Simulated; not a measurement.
# What HF and r²SCAN cost for C3H5NO2

C3H5NO2 (SMILES COC(=O)C=N) has 11 atoms, and is taken here as neutral and with spin multiplicity 1. A run at the r²SCAN-D4/def2-SVP level (109 basis functions) finished in 1.7 s, on 2 threads of an Intel Xeon at 2.7 GHz.

Neighbour distances include: C–O 1.20 to 1.42 Å, C–N 1.25 Å, C–C 1.51 Å, N–H 1.02 Å. Single points, computed with an electronic-structure code. Hardware for each run: 2 threads of an Intel Xeon at 2.7 GHz.

| Method | Basis | Energy (hartree) | Wall time | Notes |
| --- | --- | --- | --- | --- |
| r²SCAN-D4 | def2-SVP (109 functions) | −322.09080 | 1.7 s | no search from other starts |
| HF | STO-3G (35 functions) | −316.48894 | 0.27 s |  |

No cost ratio is given, since the runs differ in settings.

The r²SCAN-D4/def2-SVP run was launched with `dft run input.yaml --threads 2 --pin off --max-ram 4350MiB --events-out events.jsonl --progress --plain --runs-dir runs`.

Each time is the wall time of a single run on a host shared with other jobs, which makes it rough. The times of the program are those of a development build of December 2026. Unless noted, its times include a search for a lower state from other starts. The results hold for the settings shown, and need not be converged.
